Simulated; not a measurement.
# C13H10: results and run times by method

C13H10 has 23 atoms, and is taken here with a charge of +1 and with spin multiplicity 2. A run at the PBE0-DH/def2-mTZVPP level (297 basis functions) needed 15 s, on one NVIDIA H100 GPU and 4 threads of an AMD EPYC 7R13 (Zen 3). Every run below took under five minutes.

Neighbour distances: C–C 1.38 to 1.50 Å, C–H 1.08 to 1.10 Å. Single point with forces, computed with an electronic-structure code. Settings: def2-mTZVPP (297 functions); unrestricted. PBE0-DH (13 frozen orbitals) took 15 s on one NVIDIA H100 GPU and 4 threads of an AMD EPYC 7R13 (Zen 3). Result: energy −500.65636 hartree.

Another geometry was used too. Neighbour distances: C–C 1.12 to 1.85 Å, C–H 0.82 to 1.17 Å. No bond of normal length joins C13H9 and H, which come within 1.36 Å. The geometry need not be a minimum. Single point, computed with an electronic-structure code. Settings: cc-pVDZ (232 functions); unrestricted. r²SCANh took 76 s on 4 threads of an AMD EPYC 7R13 (Zen 3). Result: energy −500.00930 hartree.

⟨S²⟩ of the unrestricted determinant reaches 1.24, against 0.75 for a pure spin state.

The PBE0-DH/def2-mTZVPP run was launched with `dft run in.yaml --threads 4 --pin off --events-out ev --progress --plain --max-ram 66560MiB --backend cuda --devices 0, --max-vram 37GiB`.

Times are wall-clock times, each measured once on a shared host, where other jobs can slow it. Other jobs may have used the GPU too. The program was a development build of December 2026, and later builds may differ in speed. Unless noted, its times include a search for a lower state from other starts. Results belong to these settings; their convergence is not shown here.
